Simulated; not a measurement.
# How long does HSE06 take for RbPbCl3?

The system is a crystal of composition RbPbCl3. A run at the HSE06 level (5 atoms, 4×4×4 k mesh) finished in 2.9 min, on 4 threads of an Arm Neoverse V1.

Cell: 5 atoms, space group Cm, edges of 5.618, 5.618 and 5.666 Å, angles of 89.5°, 89.5° and 90°, 35.76 Å³ per atom. Single points with forces, stress and bands on a path, run with an electronic-structure code. Settings: a 4×4×4 k mesh; no spin polarisation. Hardware for each run: 4 threads of an Arm Neoverse V1.

| Method | Basis | Gap (eV) | Pressure (GPa) | Largest force (eV/Å) | Wall time | Notes |
| --- | --- | --- | --- | --- | --- | --- |
| PBE | PAW, 420 eV | 2.44 | 1.2 | 0.049 | 4.3 s | also fields on a grid |
| r²SCAN | PAW, 500 eV | 2.81 | 0.6 | 0.005 | 9.4 s |  |
| HSE06 | PAW, 420 eV | 3.14 | 0.8 | 0.010 | 2.9 min | also fields on a grid |
| PBE0 | PAW, 420 eV | 3.80 | 0.8 | 0.010 | 2.7 min |  |
| r²SCANh | PAW, 500 eV | 3.31 | 0.5 | 0.011 | 4.0 min |  |

On like hardware and at like settings, r²SCANh took about 25 times as long as r²SCAN. No ratio to r²SCAN is drawn for HSE06 or PBE0, since the runs differ in settings. From PBE to HSE06 the gap goes from 2.44 to 3.14 eV.

Starting cell: 5 atoms, space group Cm, edges of 5.648, 5.648 and 5.685 Å, angles of 89.7°, 89.7° and 90.2°, 36.27 Å³ per atom. Relaxations of cell and atoms, computed with an electronic-structure code. Settings: a 4×4×4 k mesh; no spin polarisation. Hardware for each run: 4 threads of an Arm Neoverse V1.

| Method | Basis | Relaxed volume (Å³/atom) | Gap (eV) | Wall time | Notes |
| --- | --- | --- | --- | --- | --- |
| PBE-D4 | PAW, 420 eV | 36.36 | 2.46 | 8.5 s | also fields on a grid |
| r²SCAN+rVV10 | PAW, 500 eV | 35.76 | 2.78 | 78 s |  |

No ratio is drawn from the two times, since the runs differ in settings.

The HSE06 run was launched with `dft run input.yaml --threads 4 --pin off --max-ram 4608MiB --backend cpu --events-out ev --progress --plain --runs-dir out`.

Each time is the wall time of a single run on a host shared with other jobs, which makes it rough. The program was a development build of December 2026, and later builds may differ in speed. Gaps are read on the k mesh, which can miss the band edges. The results hold for the settings shown, and need not be converged.
